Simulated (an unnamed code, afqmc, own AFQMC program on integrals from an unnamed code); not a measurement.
CH2N: results and run times by method

CH2N has 4 atoms, and is taken here as neutral and with spin multiplicity 2. A run at the CCSDT(Q)/cc-pVTZ level (88 basis functions) needed 20 s in the unnamed code, on one NVIDIA H100 GPU and 2 threads of an AMD EPYC 7R13 (Zen 3).

Neighbour distances: C–N 1.16 Å, C–H 1.24 Å. No bond of normal length joins H and CHN, which come within 1.11 Å. The geometry need not be a minimum. Single points, run with the unnamed code.

Method          Basis                    Energy (hartree)  Correlation energy (hartree)  Wall time  Hardware                                            Notes
LDA             cc-pVTZ (88 functions)   −93.11684         –                             0.45 s     1 thread, AMD EPYC 7R13 (Zen 3)                     unrestricted
PBE             cc-pVTZ (88 functions)   −93.82712         –                             0.79 s     1 thread, AMD EPYC 7R13 (Zen 3)                     unrestricted
r²SCAN          cc-pVTZ (88 functions)   −93.88648         –                             1.6 s      1 thread, AMD EPYC 7R13 (Zen 3)                     unrestricted
HF              cc-pVTZ (88 functions)   −93.37105         –                             0.79 s     1 thread, AMD EPYC 7R13 (Zen 3)                     unrestricted
B3LYP           cc-pVTZ (88 functions)   −93.94409         –                             0.89 s     1 thread, AMD EPYC 7R13 (Zen 3)                     unrestricted
PBE0            cc-pVTZ (88 functions)   −93.82203         –                             0.88 s     1 thread, AMD EPYC 7R13 (Zen 3)                     unrestricted
ωB97M-V         cc-pVTZ (88 functions)   −93.89682         –                             2.9 s      1 thread, AMD EPYC 7R13 (Zen 3)                     unrestricted
B2PLYP          cc-pVTZ (88 functions)   −93.86604         –                             1.2 s      1 thread, AMD EPYC 7R13 (Zen 3)                     2 frozen orbitals; unrestricted
MP2             def2-SVP (38 functions)  −93.55561         −0.29690                      0.30 s     1 thread, Intel Xeon 6975P-C (Granite Rapids)       2 frozen orbitals; restricted open-shell
RPA@PBE         cc-pVTZ (88 functions)   −93.91932         −0.57546                      1.4 s      1 thread, AMD EPYC 7R13 (Zen 3)                     2 frozen orbitals; unrestricted
SC-NEVPT2(3,3)  cc-pVTZ (88 functions)   −93.72150         –                             2.9 s      1 × NVIDIA H100 + 2 threads, AMD EPYC 7R13 (Zen 3)  frozen core; restricted open-shell
CCSD(T)         cc-pVTZ (88 functions)   −93.74964         −0.37858                      4.2 s      1 thread, AMD EPYC 7R13 (Zen 3)                     2 frozen orbitals; unrestricted
CCSDT(Q)        cc-pVTZ (88 functions)   −93.75173         −0.38067                      20 s       1 × NVIDIA H100 + 2 threads, AMD EPYC 7R13 (Zen 3)  2 frozen orbitals; unrestricted

No ratio to PBE/cc-pVTZ is drawn for the higher levels, because of different hardware or settings or searches for a lower state. CCSDT(Q)/cc-pVTZ lies 2.09 millihartree below CCSD(T)/cc-pVTZ.

Another geometry was used too. Neighbour distances: C–N 1.16 Å, H–H 0.74 Å. No bond of normal length joins H2 and CN, which come within 1.36 Å. The geometry need not be a minimum. Single point, run with afqmc (an in-house AFQMC program). Settings: cc-pVTZ (88 functions); unrestricted; 11 correlated electrons; integrals made beforehand; AFQMC/HF (phaseless, with the HF trial state; statistical error 1.00 millihartree). Result: energy −93.72941 hartree.

The CCSDT(Q)/cc-pVTZ run was launched with:
    dft run in.yaml --threads 2 --pin off --events-out ev --progress --plain --max-ram 16896MiB --backend cuda --devices 0, --max-vram 18GiB

Each time is the wall time of a single run on a host shared with other jobs, which makes it rough. Other jobs may have used the GPU too. The unnamed code was a development build of December 2026, and later builds may differ in speed. Unless noted, its times include a search for a lower state from other starts. The results hold for the settings shown, and need not be converged.
